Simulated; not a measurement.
# C3H9GaOSi: results and run times by method

C3H9GaOSi has 15 atoms, and is taken here as neutral and with spin multiplicity 1. A run at the CCSD(T)/def2-SVP level (151 basis functions) finished in 59 s, on 2 threads of an Arm Neoverse V2. Every run below took under a minute.

Neighbour distances include: Ga–O 1.81 Å, Ga–C 1.95 Å, Si–C 1.88 Å, C–O 1.34 Å. Single points, computed with an electronic-structure code. Each one ran with 2 threads of an Arm Neoverse V2.

| Method | Basis | Energy (hartree) | Correlation energy (hartree) | Wall time | Notes |
| --- | --- | --- | --- | --- | --- |
| MP2 | def2-TZVPP (340 functions) | −2407.06915 | −1.09458 | 16 s | 18 frozen orbitals |
| CCSD(T) | def2-SVP (151 functions) | −2406.39683 | −0.99651 | 59 s | 18 frozen orbitals |

No cost ratio is given, since the runs differ in settings.

Another geometry was used too. Neighbour distances include: Ga–O 1.74 Å, Ga–C 2.04 Å, Si–C 1.90 Å, C–O 1.35 Å. Single point, computed with an electronic-structure code. Settings: def2-SVP (151 functions); no search from other starts. r²SCAN-D4 took 3.6 s on 2 threads of an Arm Neoverse V2. Result: energy −2408.65926 hartree, HOMO–LUMO gap 3.99 eV.

The CCSD(T)/def2-SVP run was launched with `dft run input.yaml --threads 2 --pin off --max-ram 5220MiB --events-out events.jsonl --progress --plain --runs-dir runs`.

Each time is the wall time of a single run on a shared host, where other jobs can slow it. The times of the program are those of a development build of December 2026. Unless noted, its times include a search for a lower state from other starts. The results hold for the settings shown, and need not be converged.
